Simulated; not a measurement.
# What HF and r²SCAN cost for GaAlSiH4

GaAlSiH4 has 7 atoms, and is taken here as neutral and with spin multiplicity 1. A run at the r²SCAN-D4/def2-SVP level (88 basis functions) finished in 5.1 s, on 1 thread of an Arm Neoverse N1.

Neighbour distances: Al–Si 2.43 Å, Si–H 1.50 to 1.53 Å. No bond of normal length joins AlSiH2, Ga, H and H, which come within 2.21 Å. Single points, run with an electronic-structure code. Each run used 1 thread of an Arm Neoverse N1.

| Method | Basis | Energy (hartree) | HOMO–LUMO gap (eV) | Wall time | Notes |
| --- | --- | --- | --- | --- | --- |
| r²SCAN-D4 | def2-SVP (88 functions) | −2458.55558 | 1.65 | 5.1 s | no search from other starts |
| HF | STO-3G (40 functions) | −2427.46694 | – | 2.5 s |  |

No ratio is drawn from the two times, since the runs differ in settings.

The r²SCAN-D4/def2-SVP run was launched with `dft run input.yaml --threads 1 --pin off --max-ram 2610MiB --events-out events.jsonl --progress --plain --runs-dir runs`.

Times are wall-clock times, each measured once on a shared host, where other jobs can slow it. The program was a development build of December 2026, and later builds may differ in speed. Unless noted, its times include a search for a lower state from other starts. The results hold for the settings shown, and need not be converged.
